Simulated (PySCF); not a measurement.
# How long does B3LYP take for CH3O2S?

CH3O2S (SMILES C[S+](=O)=O) has 7 atoms, and is taken here with a charge of +1 and with spin multiplicity 1. A run at the B3LYP-D3(BJ)/def2-TZVP level (148 basis functions) needed 4.9 s in PySCF, on 1 thread of an Arm Neoverse N1. Every run below took under ten seconds.

Neighbour distances: S–O 1.42 Å, C–S 1.77 Å, C–H 1.10 to 1.11 Å. Single points, computed with PySCF 2.14.0 (with in-house routines). Settings: def2-TZVP (148 functions); density fitting. Each one ran with 1 thread of an Arm Neoverse N1.
- B3LYP-D3(BJ): 4.9 s; energy −588.29437 hartree, HOMO–LUMO gap 6.65 eV
- PBE0-D3(BJ): 4.8 s; energy −587.93159 hartree, HOMO–LUMO gap 7.19 eV

No cost ratio is given, because of possibly different loads on the hosts.

Times are wall-clock times, each measured once on a host shared with other jobs, which makes it rough. Results belong to these settings; their convergence is not shown here.
